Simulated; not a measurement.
# How long does r²SCAN take for CH3CaMgS?

CH3CaMgS (SMILES [CH2]1[Mg][CaH-][S]1) has 7 atoms, and is taken here with a charge of −1 and with spin multiplicity 1. A run at the r²SCAN-D4/def2-SVPD level (119 basis functions) finished in 3.6 s, on 2 threads of an Arm Neoverse V2. Every run below took under ten seconds.

Neighbour distances include: Ca–S 2.67 Å, Ca–Mg 2.79 Å, C–S 1.80 Å, Mg–C 2.34 Å. Single points, computed with an electronic-structure code. Hardware for each run: 2 threads of an Arm Neoverse V2.
- r²SCAN-D4 (def2-SVPD, 119 functions; no search from other starts): 3.6 s; energy −1315.34975 hartree
- HF (STO-3G, 39 functions): 0.18 s; energy −1299.12213 hartree

No ratio is drawn from the two times, since the runs differ in settings.

The r²SCAN-D4/def2-SVPD run was launched with `dft run input.yaml --threads 2 --pin off --max-ram 4350MiB --events-out events.jsonl --progress --plain --runs-dir runs`.

Times are wall-clock times, each measured once on a shared host, where other jobs can slow it. The times of the program are those of a development build of December 2026. Unless noted, its times include a search for a lower state from other starts. The results hold for the settings shown, and need not be converged.
